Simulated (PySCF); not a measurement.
# What PBE and PBE0 cost for Hg2H3

Hg2H3 has 5 atoms, and is taken here with a charge of −1 and with spin multiplicity 1. A run at the PBE0 level (79 basis functions) took 1.9 s in PySCF, on 2 threads of an Arm Neoverse V2, building on an earlier run. Every run below took under ten seconds.

Neighbour distances: Hg–Hg 3.12 Å, Hg–H 1.79 Å. Single points with forces, run with PySCF 2.14.0. Settings: Hg def2-SVP with ECP60, H def2-SVP (79 functions); density fitting; started from an earlier run. Hardware for each run: 2 threads of an Arm Neoverse V2.

| Method | Energy (hartree) | HOMO–LUMO gap (eV) | Wall time |
| --- | --- | --- | --- |
| PBE | −308.80577 | 2.95 | 2.1 s |
| HF | −306.71305 | 9.58 | 1.1 s |
| PBE0 | −308.72815 | 4.59 | 1.9 s |
| TPSSh | −308.64787 | 3.84 | 2.8 s |

No ratio to PBE is drawn for PBE0 or TPSSh, because of a start from an earlier run.

The PBE0 run was launched with `OMP_NUM_THREADS=2 python run.py`.

Each time is the wall time of a single run on a shared host, where other jobs can slow it. Results belong to these settings; their convergence is not shown here.
